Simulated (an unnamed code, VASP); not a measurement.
Timings for AuSb2: PBEsol, HSE06 and more

The system is a crystal of composition AuSb2. A run at the HSE06 level (12 atoms, 4×4×4 k mesh) finished in 87 s in the unnamed code, on 8 threads of an Intel Xeon Platinum 8559C (Emerald Rapids).

Cell: 12 atoms, space group Pa-3, edges of 6.674 Å, angles of 90°, 24.77 Å³ per atom. Single points with forces and stress, computed with the unnamed code. Settings: no spin polarisation.

Method  Basis                         k mesh  Gap (eV)  Pressure (GPa)  Largest force (eV/Å)  Wall time  Hardware
PBEsol  PAW (an earlier set), 420 eV  8×8×8   none      0.0             0.004                 11 s       8 threads, Intel Xeon Platinum 8259CL (Cascade Lake)
r²SCAN  PAW (an earlier set), 500 eV  6×6×6   none      2.3             0.125                 12 s       8 threads, Intel Xeon Platinum 8259CL (Cascade Lake)
HSE06   PAW (an earlier set), 420 eV  4×4×4   none      1.2             0.160                 87 s       8 threads, Intel Xeon Platinum 8559C (Emerald Rapids)

No ratio to PBEsol is drawn for r²SCAN or HSE06, since the runs differ in hardware or settings.

Starting cell: 12 atoms, space group Pa-3, edges of 6.658 Å, angles of 90°, 24.60 Å³ per atom. Relaxations of cell and atoms, computed with VASP 6.6.1. Settings: plane waves to 600 eV with PAW (Au, Sb); a 6×6×6 k mesh; no spin polarisation.

Method  Relaxed volume (Å³/atom)  Gap (eV)
LDA     24.26                     none
r²SCAN  25.40                     none

The cell relaxes to 25.40 Å³ per atom with r²SCAN, against 24.26 with LDA.

The HSE06 run was launched with:
    dft run input.yaml --threads 8 --pin off --max-ram 22528MiB --backend cpu --events-out ev --progress --plain --runs-dir out

Times are wall-clock times, each measured once on a shared host, where other jobs can slow it. The unnamed code was a development build of December 2026, and later builds may differ in speed. The results hold for the settings shown, and need not be converged.
